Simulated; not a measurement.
# How long does HSE06 take for C24H?

The system is a supercell of composition C24H with a charge of +1 per cell. A run at the HSE06 level (25 atoms, 1×1×1 shifted k mesh) finished in 2.4 s, on one NVIDIA H100 GPU and 4 threads of an AMD EPYC 7R13 (Zen 3). Every run below took under ten seconds.

Cell: 25 atoms, edges of 5.026, 5.026 and 7.539 Å, angles of 60°, 5.39 Å³ per atom. Single points with forces, populations and analysis of states, computed with an electronic-structure code. Settings: a 1×1×1 shifted k mesh; no spin polarisation; symmetry off.
- r²SCAN (plane waves to 500 eV with PAW): 3.0 s on 4 threads of an AMD EPYC 7R13 (Zen 3); gap 4.08 eV, largest force 0.608 eV/Å
- HSE06 (plane waves to 420 eV with PAW): 2.4 s on one NVIDIA H100 GPU and 4 threads of an AMD EPYC 7R13 (Zen 3); largest force 0.445 eV/Å

No cost ratio is given, since the runs differ in hardware and settings. At one k point in this cell, the results of HSE06 may be off.

The HSE06 run was launched with `dft run in.yaml --threads 4 --pin off --max-ram 42750MiB --runs-dir r --events-out ev --progress --plain --backend cuda --devices 0, --max-vram 37GiB`.

Times are wall-clock times, each measured once on a host shared with other jobs, which makes it rough. Other jobs may have used the GPU too. The program was a development build of December 2026, and later builds may differ in speed. Gaps lie between the cell's highest filled and lowest empty level on the k mesh. The 1×1×1 mesh is coarse, and a denser one would cost more. Results belong to these settings; their convergence is not shown here.
